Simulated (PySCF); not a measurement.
Timings for CH6N2Si: CAM-B3LYP and PBE0

CH6N2Si (SMILES N#CN.[SiH4]) has 10 atoms, and is taken here as neutral and with spin multiplicity 1. An NMR calculation at the PBE0/pcSseg-2 level (235 basis functions) finished in 63 s in PySCF, on 1 thread of an Intel Xeon Platinum 8175M (Skylake). Every run below took under five minutes.

Neighbour distances: C–N 1.16 to 1.33 Å, Si–H 1.49 to 1.50 Å, N–H 1.01 Å. No bond of normal length joins SiH4 and CH2N2, which come within 2.44 Å. TDDFT calculation with polarisability, run with PySCF 2.14.0 (with in-house routines). Settings: def2-SVPD (132 functions); density fitting. CAM-B3LYP (6 singlets and 2 triplets) took 25 s on 1 thread of an Intel Xeon Platinum 8175M (Skylake). Result: lowest singlet excitation 6.44 eV, HOMO–LUMO gap 9.92 eV.

The geometry is the same as above. NMR calculation with field gradients, run with PySCF 2.14.0 (with in-house routines). Settings: pcSseg-2 (235 functions); density fitting. PBE0 took 63 s on 1 thread of an Intel Xeon Platinum 8175M (Skylake). Result: mean C shielding 65.8 ppm, mean H shielding 27.92 ppm, HOMO–LUMO gap 7.64 eV.

Each time is the wall time of a single run on a shared host, where other jobs can slow it. The results hold for the settings shown, and need not be converged.
